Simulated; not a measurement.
# MgBi4O8: results and run times by method

The system is a periodic cell of composition MgBi4O8. A run at the HSE06 level (13 atoms, 4×4×2 k mesh) took 78 s, on one NVIDIA H100 GPU and 2 threads of an AMD EPYC 7R13 (Zen 3). Every run below took under five minutes.

Cell: 13 atoms, space group P1, edges of 5.728, 6.180 and 6.466 Å, angles of 107.2°, 88.9° and 111.4°, 15.58 Å³ per atom. Single points with forces, stress and bands on a path, run with an electronic-structure code. Settings: no spin polarisation. Each run used one NVIDIA H100 GPU and 2 threads of an AMD EPYC 7R13 (Zen 3).

| Method | Basis | k mesh | Gap (eV) | Pressure (GPa) | Largest force (eV/Å) | Wall time | Notes |
| --- | --- | --- | --- | --- | --- | --- | --- |
| PBE | PAW, 420 eV | 6×6×4 | 1.29 | 4.4 | 0.358 | 6.0 s |  |
| r²SCAN | PAW, 500 eV | 6×6×4 | 1.54 | 0.0 | 0.005 | 6.0 s |  |
| HSE06 | PAW, 420 eV | 4×4×2 | 2.14 | −1.4 | 0.336 | 78 s | also fields on a grid |
| PBE0 | PAW, 420 eV | 4×4×2 | 2.84 | −1.5 | 0.332 | 79 s | also fields on a grid |

No ratio to PBE is drawn for r²SCAN, HSE06 or PBE0, since the runs differ in settings.

Starting cell: 13 atoms, space group P1, edges of 5.821, 6.270 and 6.575 Å, angles of 107.3°, 88.9° and 112.6°, 16.18 Å³ per atom. Relaxations of cell and atoms, computed with an electronic-structure code. Settings: a 4×4×4 k mesh; no spin polarisation. Each run used one NVIDIA H100 GPU and 2 threads of an AMD EPYC 7R13 (Zen 3).

| Method | Basis | Relaxed volume (Å³/atom) | Gap (eV) | Wall time | Notes |
| --- | --- | --- | --- | --- | --- |
| PBEsol | PAW, 420 eV | 15.26 | 1.04 | 85 s | also fields on a grid |
| r²SCAN | PAW, 500 eV | 15.58 | 1.54 | 39 s |  |

No ratio is drawn from the two times, since the runs differ in settings.

Each time is the wall time of a single run on a shared host, where other jobs can slow it. Other jobs may have used the GPU too. The times of the program are those of a development build of December 2026. Gaps are read on the k mesh, which can miss the band edges. Results belong to these settings; their convergence is not shown here.
